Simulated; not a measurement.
# What BLYP and CCSD(T) cost for C2F3O

C2F3O (SMILES F[C]1OC1(F)F) has 6 atoms, and is taken here as neutral and with spin multiplicity 2. A run at the CCSD(T)/def2-TZVPP level (186 basis functions) finished in 5.4 min, on 4 threads of an Arm Neoverse V1.

Neighbour distances: C–F 1.31 to 1.32 Å, C–O 1.38 to 1.40 Å, C–C 1.44 Å. Single points, computed with an electronic-structure code. Settings: unrestricted. Each one ran with 4 threads of an Arm Neoverse V1.

| Method | Basis | Energy (hartree) | Correlation energy (hartree) | Dipole (D) | Wall time | Notes |
| --- | --- | --- | --- | --- | --- | --- |
| BLYP-D4 | def2-TZVPP (186 functions) | −451.00008 | – | – | 1.9 s |  |
| revPBE-D4 | def2-TZVPP (186 functions) | −450.91620 | – | – | 2.0 s |  |
| B97M-V | def2-TZVPP (186 functions) | −450.91068 | – | – | 7.5 s |  |
| r²SCAN-D4 | def2-TZVPP (186 functions) | −450.84912 | – | 0.52 | 5.0 s | also forces |
| HSE06-D4 | def2-TZVPP (186 functions) | −450.57913 | – | – | 3.2 s |  |
| PBE0-D4 | def2-TZVPP (186 functions) | −450.59785 | – | – | 2.9 s |  |
| r²SCAN0-D4 | def2-TZVPP (186 functions) | −450.78321 | – | – | 5.5 s |  |
| PBE-QIDH | def2-TZVPP (186 functions) | −450.52743 | – | – | 4.7 s | 6 frozen orbitals |
| MP2 | def2-QZVPP (342 functions) | −450.37649 | −1.36132 | – | 16 s | 6 frozen orbitals |
| RPA@PBE | def2-TZVPP (186 functions) | −450.79664 | −1.88307 | – | 4.4 s | 6 frozen orbitals |
| CCSD(T) | def2-TZVPP (186 functions) | −450.29770 | −1.30196 | – | 5.4 min | 6 frozen orbitals |

No ratio to BLYP-D4/def2-TZVPP is drawn for the higher levels, because of different settings or searches for a lower state.

The CCSD(T)/def2-TZVPP run was launched with `dft run in.yaml --threads 4 --pin off --events-out ev --progress --plain --max-ram 10444MiB`.

Times are wall-clock times, each measured once on a host shared with other jobs, which makes it rough. The times of the program are those of a development build of December 2026. Unless noted, its times include a search for a lower state from other starts. The results hold for the settings shown, and need not be converged.
